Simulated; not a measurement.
# The cost of calculations on LaBiS2F

The system is a crystal of composition LaBiS2F. A relaxation of cell and atoms at the r²SCAN level (10 atoms, 6×6×2 k mesh) needed 1.9 min, on 4 threads of an Intel Xeon Platinum 8259CL (Cascade Lake). Every run below took under five minutes.

Starting cell: 10 atoms, space group P4/nmm, edges of 4.017, 4.017 and 14.038 Å, angles of 90°, 22.65 Å³ per atom. Relaxations of cell and atoms, run with an electronic-structure code. Settings: a 6×6×2 k mesh; no spin polarisation. Hardware for each run: 4 threads of an Intel Xeon Platinum 8259CL (Cascade Lake).

| Method | Basis | Relaxed volume (Å³/atom) | Gap (eV) | Wall time |
| --- | --- | --- | --- | --- |
| PBE | PAW, 420 eV | 22.07 | none | 64 s |
| PBEsol | PAW, 420 eV | 21.15 | none | 59 s |
| r²SCAN | PAW, 500 eV | 21.87 | none | 1.9 min |

No ratio to PBE is drawn for r²SCAN, since the runs differ in settings.

The r²SCAN run was launched with `dft run input.yaml --threads 4 --pin off --max-ram 10240MiB --backend cpu --events-out ev --progress --plain --runs-dir out`.

Each time is the wall time of a single run on a shared host, where other jobs can slow it. The program was a development build of December 2026, and later builds may differ in speed. The results hold for the settings shown, and need not be converged.
